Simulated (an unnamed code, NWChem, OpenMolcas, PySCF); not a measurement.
C2H5AlN2 at 13 levels of theory: results, times and hardware

C2H5AlN2 (SMILES C#[C][Al]([NH2])[NH2]) has 10 atoms, and is taken here as neutral and with spin multiplicity 1. A run at the CCSD(T)/def2-SVP level (99 basis functions) needed 30 s in the unnamed code, on 1 thread of an Intel Xeon Platinum 8488C (Sapphire Rapids).

Neighbour distances include: Al–N 1.76 Å, Al–C 1.91 Å, C–C 1.21 Å, N–H 1.01 Å. Single points, computed with the unnamed code. Settings: def2-SVP (99 functions). Each one ran with 1 thread of an Intel Xeon Platinum 8488C (Sapphire Rapids).

Method    Energy (hartree)  Correlation energy (hartree)  HOMO–LUMO gap (eV)  Wall time  Notes
BLYP      −430.88527        –                             4.51                6.9 s
revPBE    −430.84351        –                             4.54                6.6 s
r²SCAN    −430.81894        –                             5.03                11 s
HF        −429.28024        –                             13.64               2.9 s
B3LYP     −430.98042        –                             6.34                6.9 s
PBE0      −430.61606        –                             6.80                9.9 s
ωB97M-V   −430.86701        –                             11.13               63 s
PBE-QIDH  −430.44984        –                             –                   13 s       9 frozen orbitals
MP2       −429.92679        −0.64655                      –                   3.6 s      9 frozen orbitals
RPA@PBE   −430.26800        −1.02486                      –                   18 s       9 frozen orbitals
CCSD(T)   −429.98567        −0.70543                      –                   30 s       9 frozen orbitals

With matching settings and hardware, ωB97M-V took about 9.2 times as long as BLYP, PBE-QIDH about 1.9 times and MP2 about 0.52 times. A ratio under one can come from fewer iterations or a quieter host. No ratio to BLYP is drawn for RPA@PBE or CCSD(T), because of different settings or searches for a lower state. MP2 gives 92 % of the correlation energy of CCSD(T).

The geometry is the same as above. Single points, run with PySCF 2.14.0. Settings: def2-SVP (99 functions). Each one ran with 1 thread of an Intel Xeon at 2.7 GHz.

Method   Energy (hartree)  Correlation energy (hartree)  HOMO–LUMO gap (eV)  Dipole (D)  Notes
PBE      −430.57633        –                             4.50                1.16
r²SCAN   −430.81893        –                             5.03                1.06
B3LYP    −430.98042        –                             6.34                1.07
CCSD(T)  −429.98567        −0.70543                      –                   –           9 frozen orbitals

The geometry is the same as above. Single points, computed with OpenMolcas 26.06. Settings: def2-SVP (99 functions). Hardware for each run: 1 thread of an Intel Xeon 6975P-C (Granite Rapids).

Method   Energy (hartree)  Correlation energy (hartree)  HOMO–LUMO gap (eV)  Dipole (D)  Notes
PBE      −430.57633        –                             4.50                1.16        also forces
r²SCAN   −430.81893        –                             5.03                1.06        also forces
HF       −429.28024        –                             13.64               0.78        also forces
B3LYP    −430.98042        –                             6.34                1.07        also forces
B2PLYP   −430.64342        –                             –                   –           9 frozen orbitals
MP2      −429.92679        −0.64655                      –                   –           9 frozen orbitals
CCSD(T)  −429.98567        −0.70543                      –                   –           9 frozen orbitals; Cholesky decomposition

The geometry is the same as above. Single points, computed with NWChem 7.3.0. Settings: def2-SVP (99 functions). Each run used 1 thread of an Intel Xeon 6975P-C (Granite Rapids).

Method   Energy (hartree)  Correlation energy (hartree)  HOMO–LUMO gap (eV)  Dipole (D)  Notes
PBE      −430.57633        –                             –                   1.16        also forces
HF       −429.28024        –                             13.64               0.78        also forces
B3LYP    −430.98042        –                             6.34                1.07        also forces
MP2      −429.92679        −0.64655                      –                   –           9 frozen orbitals; also forces
CCSD(T)  −429.98567        −0.70543                      –                   –           9 frozen orbitals

On like hardware and at like settings, B3LYP took about as long as PBE. No ratio to PBE is drawn for MP2 or CCSD(T), since the runs differ in settings. MP2 gives 92 % of the correlation energy of CCSD(T).

The CCSD(T) (unnamed code) run was launched with:
    dft run input.yaml --threads 1 --pin off --max-ram 3480MiB --events-out events.jsonl --progress --plain --runs-dir runs

Each time is the wall time of a single run on a shared host, where other jobs can slow it. The times of the unnamed code are those of a development build of December 2026. Unless noted, its times include a search for a lower state from other starts. The results hold for the settings shown, and need not be converged.
